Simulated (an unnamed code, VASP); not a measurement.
# How long does r²SCAN take for Rb3TlSb2?

The system is a crystal of composition Rb3TlSb2. A relaxation of cell and atoms at the r²SCAN+rVV10 level (6 atoms, 6×6×2 k mesh) finished in 59 s in the unnamed code, on 2 threads of an AMD EPYC 7R13 (Zen 3).

Starting cell: 6 atoms, space group P4/mmm, edges of 3.423, 3.423 and 17.459 Å, angles of 90°, 34.09 Å³ per atom. Relaxation of cell and atoms, run with the unnamed code. Settings: plane waves to 500 eV with PAW; a 6×6×2 k mesh; no spin polarisation. r²SCAN+rVV10 took 59 s on 2 threads of an AMD EPYC 7R13 (Zen 3). Result: relaxed volume 34.59 Å³/atom, no gap.

Another cell: 12 atoms, edges of 3.344, 7.799 and 16.753 Å, angles of 90°, 36.41 Å³ per atom. Single point with forces, stress and fields on a grid, run with VASP 6.6.1. Settings: plane waves to 500 eV with PAW (Rb_sv, Sb, Tl_d); a 6×4×2 k mesh; no spin polarisation; PBEsol. Result: no gap, pressure 0.0 GPa, largest force 0.023 eV/Å.

The r²SCAN+rVV10 run was launched with `dft run input.yaml --threads 2 --pin off --max-ram 20275MiB --backend cpu --events-out ev --progress --plain --runs-dir out`.

Each time is the wall time of a single run on a shared host, where other jobs can slow it. The times of the unnamed code are those of a development build of December 2026. Results belong to these settings; their convergence is not shown here.
